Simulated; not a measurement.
# ScSi11HO24: results and run times by method

The system is a supercell of composition ScSi11HO24 with a charge of −1 per cell. A run at the HSE06 level (37 atoms, 1×1×1 shifted k mesh) needed 1.7 min, on 8 threads of an Intel Xeon at 2.5 GHz (Skylake/Cascade Lake), building on an earlier run. Every run below took under five minutes.

Cell: 37 atoms, edges of 7.454, 7.454 and 10.042 Å, angles of 70.3°, 70.3° and 71.4°, 13.00 Å³ per atom. Single points with forces, run with an electronic-structure code. Settings: a 1×1×1 shifted k mesh; spin-polarised; total moment held. Each run used 8 threads of an Intel Xeon at 2.5 GHz (Skylake/Cascade Lake).

| Method | Basis | Gap (eV) | Largest force (eV/Å) | Net moment (μB) | Wall time | Notes |
| --- | --- | --- | --- | --- | --- | --- |
| PBE | PAW (an earlier set), 550 eV | 2.87 | 0.019 | 1.00 | 14 s |  |
| r²SCAN | PAW (an earlier set), 500 eV | 3.70 | 0.475 | 1.00 | 22 s |  |
| HSE06 | PAW (an earlier set), 420 eV | 4.69 | 0.598 | 1.00 | 1.7 min | started from an earlier run; also populations, field gradients and analysis of states |

No ratio to PBE is drawn for r²SCAN or HSE06, since the runs differ in settings.

The HSE06 run was launched with `dft run input.yaml --threads 8 --pin off --max-ram 19783MiB --backend cpu --events-out ev --progress --plain --runs-dir out`.

Each time is the wall time of a single run on a host shared with other jobs, which makes it rough. The times of the program are those of a development build of December 2026. With spin, its times can include a search for a lower state. Gaps lie between the cell's highest filled and lowest empty level on the k mesh. The 1×1×1 mesh is coarse, and a denser one would cost more. Results belong to these settings; their convergence is not shown here.
